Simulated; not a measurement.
# What PBE and CCSDT(Q) cost for SeBr

SeBr has 2 atoms, and is taken here with a charge of −1 and with spin multiplicity 3, which need not be its ground state. A run at the CCSDT(Q)/aug-cc-pVDZ level (72 basis functions) needed 90 s, on 1 thread of an Arm Neoverse V1.

Neighbour distances: Se–Br 2.38 Å. Single points, run with an electronic-structure code. Each one ran with 1 thread of an Arm Neoverse V1.

| Method | Basis | Energy (hartree) | Correlation energy (hartree) | Wall time | Notes |
| --- | --- | --- | --- | --- | --- |
| PBE | aug-cc-pVDZ (72 functions) | −4974.93768 | – | 5.0 s | unrestricted |
| r²SCAN | aug-cc-pVDZ (72 functions) | −4975.65465 | – | 11 s | unrestricted |
| HF | aug-cc-pVDZ (72 functions) | −4972.22278 | – | 3.9 s | unrestricted |
| B3LYP | aug-cc-pVDZ (72 functions) | −4975.74675 | – | 7.0 s | unrestricted |
| PBE0 | aug-cc-pVDZ (72 functions) | −4975.09970 | – | 4.7 s | unrestricted |
| ωB97M-V | aug-cc-pVDZ (72 functions) | −4975.40107 | – | 17 s | unrestricted |
| PBE-QIDH | aug-cc-pVDZ (72 functions) | −4974.35709 | – | 5.5 s | 28 frozen orbitals; unrestricted |
| MP2 | aug-cc-pVDZ (72 functions) | −4972.45481 | −0.23795 | 5.5 s | 28 frozen orbitals; restricted open-shell |
| RPA@PBE | aug-cc-pVDZ (72 functions) | −4972.58638 | −0.39549 | 7.5 s | 28 frozen orbitals; unrestricted |
| CCSD(T) | aug-cc-pVDZ (72 functions) | −4972.48459 | −0.26181 | 14 s | 28 frozen orbitals; unrestricted |
| CCSDT | 6-31G (58 functions) | −4971.63179 | −0.08182 | 16 s | 28 frozen orbitals; unrestricted |
| CCSDT(Q) | aug-cc-pVDZ (72 functions) | −4972.48612 | −0.26333 | 90 s | 28 frozen orbitals; unrestricted |

No ratio to PBE/aug-cc-pVDZ is drawn for the higher levels, because of different settings or searches for a lower state. The highest filled level lies above zero in at least one run, where the extra charge is then held only by the finite basis. CCSDT(Q)/aug-cc-pVDZ lies 1.53 millihartree below CCSD(T)/aug-cc-pVDZ.

The CCSDT(Q)/aug-cc-pVDZ run was launched with `dft run in.yaml --threads 1 --pin off --events-out ev --progress --plain --max-ram 2393MiB`.

Times are wall-clock times, each measured once on a shared host, where other jobs can slow it. The times of the program are those of a development build of December 2026. Unless noted, its times include a search for a lower state from other starts. The results hold for the settings shown, and need not be converged.
